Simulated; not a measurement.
# Timings for Ge19AsH36: PBE, MP2 and more

Ge19AsH36 has 56 atoms, and is taken here with a charge of −1 and with spin multiplicity 1. A run at the MP2/def2-SVP level (820 basis functions) finished in 17 s, on one NVIDIA H100 GPU and 11 threads of an AMD EPYC 7R13 (Zen 3), building on an earlier run. Every run below took under a minute.

Neighbour distances: Ge–As 2.47 Å, Ge–Ge 2.43 to 2.51 Å, As–H 1.54 Å, Ge–H 1.55 to 1.61 Å. Single points, run with an electronic-structure code. Settings: no search from other starts. Hardware for each run: one NVIDIA H100 GPU and 11 threads of an AMD EPYC 7R13 (Zen 3).

| Method | Basis | Energy (hartree) | Correlation energy (hartree) | HOMO–LUMO gap (eV) | Wall time | Notes |
| --- | --- | --- | --- | --- | --- | --- |
| PBE-D4 | def2-TZVP (1176 functions) | −41714.66249 | – | 2.46 | 9.5 s | density fitting; started from an earlier run; also forces |
| r²SCAN-D4 | def2-TZVP (1176 functions) | −41720.81000 | – | 2.75 | 10 s | density fitting; started from an earlier run |
| HF | 6-31G (612 functions) | −41680.36912 | – | 8.44 | 5.5 s | density fitting |
| B3LYP-D4 | 6-31G (612 functions) | −41714.88166 | – | 3.49 | 5.5 s | density fitting |
| PBE0-D4 | def2-TZVP (1176 functions) | −41715.78855 | – | 3.92 | 13 s | density fitting; started from an earlier run |
| MP2 | def2-SVP (820 functions) | −41686.79181 | −4.71898 | – | 17 s | 180 frozen orbitals; started from an earlier run |

No ratio to PBE-D4/def2-TZVP is drawn for the higher levels, since the runs differ in settings.

The MP2/def2-SVP run was launched with `dft run in.yaml --threads 11 --pin off --events-out ev --progress --plain --max-ram 174080MiB --backend cuda --devices 0, --max-vram 75GiB`.

Each time is the wall time of a single run on a host shared with other jobs, which makes it rough. The times of the program are those of a development build of December 2026. The results hold for the settings shown, and need not be converged.
